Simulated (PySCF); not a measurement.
# C6H6BF2O2: results and run times by method

C6H6BF2O2 (SMILES O[B-](O)(F)c1ccccc1F) has 17 atoms, and is taken here with a charge of −1 and with spin multiplicity 1. An NMR calculation at the PBE0/pcSseg-1 level (217 basis functions) finished in 34 s in PySCF, on 1 thread of an Arm Neoverse V1.

Neighbour distances include: C–F 1.36 Å, B–F 1.46 Å, B–O 1.45 to 1.46 Å, C–C 1.39 to 1.40 Å. NMR calculation, run with PySCF 2.14.0 (with in-house routines). Settings: pcSseg-1 (217 functions); density fitting. PBE0 took 34 s on 1 thread of an Arm Neoverse V1. Result: mean C shielding 45.0 ppm, mean H shielding 26.76 ppm, HOMO–LUMO gap 6.36 eV.

The geometry is the same as above. Single point, run with PySCF 2.14.0 (with in-house routines). Settings: ma-def2-SVP (228 functions); density fitting. ωB97X-D3(BJ) took 22 s on 1 thread of an Arm Neoverse V1. Result: energy −607.19231 hartree, HOMO–LUMO gap 9.45 eV.

Times are wall-clock times, each measured once on a shared host, where other jobs can slow it. The results hold for the settings shown, and need not be converged.
